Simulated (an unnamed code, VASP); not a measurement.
# Mg13Zn3O16 at 3 levels of theory: results, times and hardware

The system is a periodic cell of composition Mg13Zn3O16. A run at the HSE06 level (64 atoms, 1×1×1 k mesh) finished in 11 s in the unnamed code, on one NVIDIA GB300 GPU and 32 threads of an Arm Neoverse V2.

Cell: 64 atoms, space group P1, edges of 8.449 Å, angles of 90°, 9.42 Å³ per atom. Single points with forces, populations and analysis of states, run with the unnamed code. Settings: a 1×1×1 k mesh; no spin polarisation. Each one ran with one NVIDIA GB300 GPU and 32 threads of an Arm Neoverse V2.

| Method | Basis | Gap (eV) | Largest force (eV/Å) | Wall time |
| --- | --- | --- | --- | --- |
| PBE | PAW, 420 eV | 3.18 | 0.177 | 2.2 s |
| r²SCAN | PAW, 500 eV | 3.92 | 0.066 | 2.8 s |
| HSE06 | PAW, 420 eV | 5.04 | 0.078 | 11 s |

No ratio to PBE is drawn for r²SCAN or HSE06, because of different settings or a GPU on a shared host. The gap is 1.86 eV wider with HSE06 than with PBE.

The cell is the same as above. Single points with forces and stress, computed with VASP 6.6.1. Settings: plane waves to 520 eV with PAW (Mg, O, Zn); a 1×1×1 k mesh; no spin polarisation.

| Method | Gap (eV) | Pressure (GPa) | Largest force (eV/Å) | Hardware | Notes |
| --- | --- | --- | --- | --- | --- |
| PBE | 3.15 | 4.7 | 0.255 | 1 MPI rank, Intel Xeon Platinum 8488C (Sapphire Rapids) | also fields on a grid |
| r²SCAN | 3.89 | −1.5 | 0.163 | 1 MPI rank, Intel Xeon Platinum 8259CL (Cascade Lake) |  |
| HSE06 | 5.00 | −1.1 | 0.149 | 1 MPI rank, virtual AMD Turin | PRECFOCK = Fast |

The gap is 1.85 eV wider with HSE06 than with PBE.

The HSE06 (unnamed code) run was launched with `dft run in.yaml --threads 32 --pin off --max-ram 171000MiB --runs-dir r --events-out ev --progress --plain --backend cuda --devices 0,`.

Each time is the wall time of a single run on a shared host, where other jobs can slow it. Other jobs may have used the GPU too. The unnamed code was a development build of December 2026, and later builds may differ in speed. Gaps are read on the k mesh, which can miss the band edges. The 1×1×1 mesh is coarse, and a denser one would cost more. Results belong to these settings; their convergence is not shown here.
